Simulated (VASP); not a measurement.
# CuTlF6 at 3 levels of theory: results, times and hardware

The system is a crystal of composition CuTlF6. A relaxation of cell and atoms at the r²SCAN level (8 atoms, 4×4×4 k mesh) finished in 31 min in VASP, with 1 MPI rank on an AMD EPYC (Zen 5).

Starting cell: 8 atoms, space group Fm-3m, edges of 6.187 Å, angles of 60°, 20.93 Å³ per atom. Relaxations of cell and atoms, computed with VASP 6.6.1. Settings: no spin polarisation.
- LDA (plane waves to 600 eV with PAW (Cu, F, Tl_d); 5×5×5 mesh): 5.9 min with 1 MPI rank on an AMD EPYC 9R45 (Zen 5); relaxed volume 15.65 Å³/atom, no gap
- PBEsol (plane waves to 600 eV with PAW (Cu, F, Tl_d); 4×4×4 mesh): 7.3 min with 1 MPI rank on an AMD EPYC (Zen 5); relaxed volume 16.28 Å³/atom, no gap
- r²SCAN (plane waves to 660 eV with PAW (Cu, F, Tl_d); 4×4×4 mesh): 31 min with 1 MPI rank on an AMD EPYC (Zen 5); relaxed volume 16.31 Å³/atom, no gap

No ratio to LDA is drawn for r²SCAN, since the runs differ in hardware and settings. The time of r²SCAN includes a first relaxation with PBE, which took 6.8 min.

Each step of the r²SCAN run was launched with `mpirun -np 1 vasp_std > vasp.out`.

Times are wall-clock times, each measured once on a shared host, where other jobs can slow it. The results hold for the settings shown, and need not be converged.
